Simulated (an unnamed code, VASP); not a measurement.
# CaScBr5 at 2 levels of theory: results, times and hardware

The system is a crystal of composition CaScBr5. A relaxation of cell and atoms at the r²SCAN+rVV10 level (7 atoms, 6×6×4 k mesh) finished in 40 s in the unnamed code, on 4 threads of an Arm Neoverse V1.

Starting cell: 7 atoms, space group P4/mmm, edges of 4.895, 4.895 and 7.419 Å, angles of 90°, 25.39 Å³ per atom. Relaxation of cell and atoms, run with the unnamed code. Further output: fields on a grid. Settings: plane waves to 500 eV with PAW; a 6×6×4 k mesh; no spin polarisation. r²SCAN+rVV10 took 40 s on 4 threads of an Arm Neoverse V1. Result: relaxed volume 26.10 Å³/atom, gap 0.61 eV.

The cell is the same as at the start above. Single point with forces, stress and fields on a grid, computed with VASP 6.6.1. Settings: plane waves to 520 eV with PAW (Br, Ca_sv, Sc_sv); a 4×4×2 k mesh; no spin polarisation; PBEsol with 1 MPI rank on an Intel Xeon 6975P-C (Granite Rapids). Result: gap 0.47 eV, pressure 0.1 GPa, largest force 0.012 eV/Å.

The r²SCAN+rVV10 run was launched with `dft run input.yaml --threads 4 --pin off --max-ram 4608MiB --backend cpu --events-out ev --progress --plain --runs-dir out`.

Each time is the wall time of a single run on a shared host, where other jobs can slow it. The times of the unnamed code are those of a development build of December 2026. Gaps are read on the k mesh, which can miss the band edges. Results belong to these settings; their convergence is not shown here.
